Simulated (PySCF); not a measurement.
# What X3LYP and PBE0 cost for C5H10O2Si

C5H10O2Si (SMILES C=CC[SiH]1OCCO1) has 18 atoms, and is taken here as neutral and with spin multiplicity 1. An NMR calculation at the PBE0/pcSseg-1 level (193 basis functions) needed 30 s in PySCF, on 1 thread of an Arm Neoverse V2.

Neighbour distances include: Si–O 1.64 Å, Si–C 1.89 Å, C–O 1.40 Å, C–C 1.32 to 1.55 Å. NMR calculations, computed with PySCF 2.14.0 (with in-house routines). Settings: pcSseg-1 (193 functions); density fitting. Each run used 1 thread of an Arm Neoverse V2.
- PBE0 (also field gradients and fields on a grid): 30 s; mean C shielding 102.8 ppm, mean H shielding 27.50 ppm, HOMO–LUMO gap 7.40 eV
- X3LYP: 21 s; mean C shielding 97.3 ppm, mean H shielding 27.63 ppm, HOMO–LUMO gap 7.11 eV

No cost ratio is given, since the runs differ in settings.

Times are wall-clock times, each measured once on a host shared with other jobs, which makes it rough. The results hold for the settings shown, and need not be converged.
